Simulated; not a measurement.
C2H7LiN at 11 levels of theory: results, times and hardware

C2H7LiN has 11 atoms, and is taken here with a charge of +1 and with spin multiplicity 1. A run at the CCSD(T)/def2-TZVPPD level (252 basis functions) finished in 87 s, on 4 threads of an Arm Neoverse V1. Every run below took under five minutes.

Neighbour distances: C–N 1.48 Å, Li–N 1.95 Å, N–H 1.02 Å, C–H 1.09 Å. Single points, computed with an electronic-structure code. Each run used 4 threads of an Arm Neoverse V1.

Method     Basis                        Energy (hartree)  Correlation energy (hartree)  HOMO–LUMO gap (eV)  Wall time  Notes
PBE-D4     def2-TZVPPD (252 functions)  −142.35844        –                             –                   2.5 s
revPBE-D4  def2-TZVPPD (252 functions)  −142.53775        –                             –                   1.9 s
B97M-V     def2-TZVPPD (252 functions)  −142.57943        –                             –                   7.5 s
r²SCAN-D4  def2-TZVPPD (252 functions)  −142.47616        –                             –                   3.4 s
HF         STO-3G (27 functions)        −139.86236        –                             –                   0.10 s
B3LYP-D4   def2-TZVPPD (252 functions)  −142.58723        –                             –                   2.4 s
PBE0-D4    def2-TZVPPD (252 functions)  −142.38427        –                             7.65                2.2 s
ωB97M-V    def2-TZVPPD (252 functions)  −142.47973        –                             –                   8.5 s
B2PLYP     def2-TZVPPD (252 functions)  −142.43656        –                             –                   5.5 s      3 frozen orbitals
MP2        def2-QZVPPD (455 functions)  −142.25043        −0.64379                      –                   20 s       3 frozen orbitals
CCSD(T)    def2-TZVPPD (252 functions)  −142.26985        −0.66994                      –                   87 s       3 frozen orbitals

With matching settings and hardware, ωB97M-V/def2-TZVPPD took about 3.5 times as long as PBE-D4/def2-TZVPPD, B2PLYP/def2-TZVPPD about 2.2 times and CCSD(T)/def2-TZVPPD about 36 times. No ratio to PBE-D4/def2-TZVPPD is drawn for MP2/def2-QZVPPD, since the runs differ in settings.

The CCSD(T)/def2-TZVPPD run was launched with:
    dft run in.yaml --threads 4 --pin off --events-out ev --progress --plain --max-ram 9574MiB

Times are wall-clock times, each measured once on a shared host, where other jobs can slow it. The program was a development build of December 2026, and later builds may differ in speed. Unless noted, its times include a search for a lower state from other starts. The results hold for the settings shown, and need not be converged.
